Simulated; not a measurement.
# What PBE and CCSD(T) cost for Li5Al2

Li5Al2 has 7 atoms, and is taken here as neutral and with spin multiplicity 4, which need not be its ground state. A run at the CCSD(T)/def2-TZVPP level (179 basis functions) finished in 3.8 min, on 4 threads of an Intel Xeon Platinum 8488C (Sapphire Rapids), building on an earlier run. Every run below took under five minutes.

Neighbour distances: Al–Al 2.57 Å, Li–Al 2.65 to 2.85 Å, Li–Li 2.96 to 3.07 Å. Single points, run with an electronic-structure code. Settings: unrestricted; no search from other starts. Each one ran with 4 threads of an Intel Xeon Platinum 8488C (Sapphire Rapids).

| Method | Basis | Energy (hartree) | Correlation energy (hartree) | Wall time | Notes |
| --- | --- | --- | --- | --- | --- |
| PBE-D4 | def2-TZVP (144 functions) | −522.09298 | – | 2.5 s | started from an earlier run |
| B97M-V | def2-TZVP (144 functions) | −522.46411 | – | 7.5 s | started from an earlier run |
| r²SCAN-D4 | def2-TZVP (144 functions) | −522.38976 | – | 9.0 s | started from an earlier run |
| HF | 6-31G (71 functions) | −521.00663 | – | 0.90 s |  |
| LC-ωPBE | def2-TZVP (144 functions) | −522.19435 | – | 5.0 s | started from an earlier run |
| PBE0-D4 | def2-TZVP (144 functions) | −522.15140 | – | 3.1 s | started from an earlier run |
| r²SCANh-D4 | def2-TZVP (144 functions) | −522.38356 | – | 9.0 s | started from an earlier run |
| B2PLYP | def2-TZVP (144 functions) | −522.17154 | – | 4.2 s | 10 frozen orbitals; started from an earlier run |
| MP2 | def2-TZVP (144 functions) | −521.40608 | −0.33900 | 2.1 s | 10 frozen orbitals; started from an earlier run |
| RPA@PBE | def2-TZVP (144 functions) | −521.75096 | −0.72721 | 2.7 s | 10 frozen orbitals; started from an earlier run |
| CCSD(T) | def2-TZVPP (179 functions) | −521.49651 | −0.42693 | 3.8 min | 10 frozen orbitals; started from an earlier run |

No ratio to PBE-D4/def2-TZVP is drawn for the higher levels, because of different settings or a start from an earlier run. ⟨S²⟩ of the unrestricted determinant reaches 4.38, against 3.75 for a pure spin state. The T1 diagnostic reaches 0.072, so coupled cluster is less dependable here than usual.

The CCSD(T)/def2-TZVPP run was launched with `dft run in.yaml --threads 4 --pin off --events-out ev --progress --plain --max-ram 3916MiB`.

Each time is the wall time of a single run on a shared host, where other jobs can slow it. The program was a development build of December 2026, and later builds may differ in speed. The results hold for the settings shown, and need not be converged.
